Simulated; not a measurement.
# The cost of calculations on Ga2Al

Ga2Al has 3 atoms, and is taken here with a charge of +1 and with spin multiplicity 5, which need not be its ground state. A run at the CCSDTQ/cc-pVDZ level (72 basis functions) needed 2.3 min, on one NVIDIA H100 GPU and 2 threads of an AMD EPYC 7R13 (Zen 3). Every run below took under five minutes.

Neighbour distances: Ga–Ga 2.56 Å, Ga–Al 2.56 to 3.00 Å. Single points, run with an electronic-structure code. Settings: cc-pVDZ (72 functions).

| Method | Energy (hartree) | Correlation energy (hartree) | Wall time | Hardware | Notes |
| --- | --- | --- | --- | --- | --- |
| PBE | −4090.99225 | – | 14 s | 1 thread, AMD EPYC 7R13 (Zen 3) | unrestricted |
| revPBE | −4091.38421 | – | 14 s | 1 thread, AMD EPYC 7R13 (Zen 3) | unrestricted |
| r²SCAN | −4091.65159 | – | 36 s | 1 thread, AMD EPYC 7R13 (Zen 3) | unrestricted |
| HF | −4088.04314 | – | 15 s | 1 thread, AMD EPYC 7R13 (Zen 3) | unrestricted |
| B3LYP | −4091.81538 | – | 11 s | 1 thread, AMD EPYC 7R13 (Zen 3) | unrestricted |
| PBE0 | −4091.08725 | – | 8.5 s | 1 thread, AMD EPYC 7R13 (Zen 3) | unrestricted |
| ωB97M-V | −4091.47236 | – | 30 s | 1 thread, AMD EPYC 7R13 (Zen 3) | unrestricted |
| B2PLYP | −4090.75006 | – | 18 s | 1 thread, AMD EPYC 7R13 (Zen 3) | 33 frozen orbitals; unrestricted |
| RPA@PBE | −4088.23306 | −0.23875 | 19 s | 1 thread, AMD EPYC 7R13 (Zen 3) | 33 frozen orbitals; unrestricted |
| CCSD(T) | −4088.17700 | −0.13386 | 64 s | 1 thread, AMD EPYC 7R13 (Zen 3) | 33 frozen orbitals; unrestricted |
| CCSDT(Q) | −4088.18034 | −0.13719 | 1.9 min | 1 thread, AMD EPYC 7R13 (Zen 3) | 33 frozen orbitals; unrestricted |
| CCSDTQ | −4088.17977 | −0.14485 | 2.3 min | 1 × NVIDIA H100 + 2 threads, AMD EPYC 7R13 (Zen 3) | 33 frozen orbitals; restricted open-shell |

No ratio to PBE is drawn for the higher levels, because of different hardware or settings or searches for a lower state. CCSDT(Q) lies 3.34 millihartree below CCSD(T). The T1 diagnostic reaches 0.087, so coupled cluster is less dependable here than usual.

The CCSDTQ run was launched with `dft run in.yaml --threads 2 --pin off --events-out ev --progress --plain --max-ram 24576MiB --backend cuda --devices 0, --max-vram 18GiB`.

Each time is the wall time of a single run on a host shared with other jobs, which makes it rough. Other jobs may have used the GPU too. The program was a development build of December 2026, and later builds may differ in speed. Unless noted, its times include a search for a lower state from other starts. Results belong to these settings; their convergence is not shown here.
